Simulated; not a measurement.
CH5F2Si at 12 levels of theory: results, times and hardware

CH5F2Si has 9 atoms, and is taken here with a charge of −1 and with spin multiplicity 1. A run at the CCSD(T)/def2-TZVPPD level (250 basis functions) took 2.0 min, on 4 threads of an Arm Neoverse V1.

Neighbour distances include: Si–F 1.76 Å, Si–C 1.93 Å, C–F 1.41 Å, Si–H 1.51 to 1.57 Å. The geometry need not be a minimum. Single points, run with an electronic-structure code. Hardware for each run: 4 threads of an Arm Neoverse V1.

Method     Basis                        Energy (hartree)  Correlation energy (hartree)  HOMO–LUMO gap (eV)  Wall time  Notes
BLYP-D4    def2-TZVPPD (250 functions)  −530.43496        –                             –                   2.2 s
PBE-D4     def2-TZVPPD (250 functions)  −530.07184        –                             –                   1.9 s
B97M-V     def2-TZVPPD (250 functions)  −530.32118        –                             –                   8.5 s
r²SCAN-D4  def2-TZVPPD (250 functions)  −530.33189        –                             –                   3.7 s
HF         STO-3G (29 functions)        −521.77058        –                             –                   0.10 s
B3LYP-D4   def2-TZVPPD (250 functions)  −530.50709        –                             –                   2.5 s
PBE0-D4    def2-TZVPPD (250 functions)  −530.10387        –                             5.89                2.3 s
ωB97M-V    def2-TZVPPD (250 functions)  −530.36547        –                             –                   8.0 s
PBE-QIDH   def2-TZVPPD (250 functions)  −529.98808        –                             –                   4.9 s      8 frozen orbitals
MP2        def2-QZVPPD (436 functions)  −529.66296        −0.91435                      –                   16 s       8 frozen orbitals
RPA@PBE    def2-TZVPPD (250 functions)  −530.03859        −1.36871                      –                   4.8 s      8 frozen orbitals
CCSD(T)    def2-TZVPPD (250 functions)  −529.63721        −0.90758                      –                   2.0 min    8 frozen orbitals

With matching settings and hardware, PBE-QIDH/def2-TZVPPD took about 2.6 times as long as PBE-D4/def2-TZVPPD, RPA@PBE/def2-TZVPPD about 2.5 times and CCSD(T)/def2-TZVPPD about 63 times. No ratio to PBE-D4/def2-TZVPPD is drawn for MP2/def2-QZVPPD, since the runs differ in settings.

The CCSD(T)/def2-TZVPPD run was launched with:
    dft run in.yaml --threads 4 --pin off --events-out ev --progress --plain --max-ram 9574MiB

Each time is the wall time of a single run on a shared host, where other jobs can slow it. The times of the program are those of a development build of December 2026. Unless noted, its times include a search for a lower state from other starts. The results hold for the settings shown, and need not be converged.
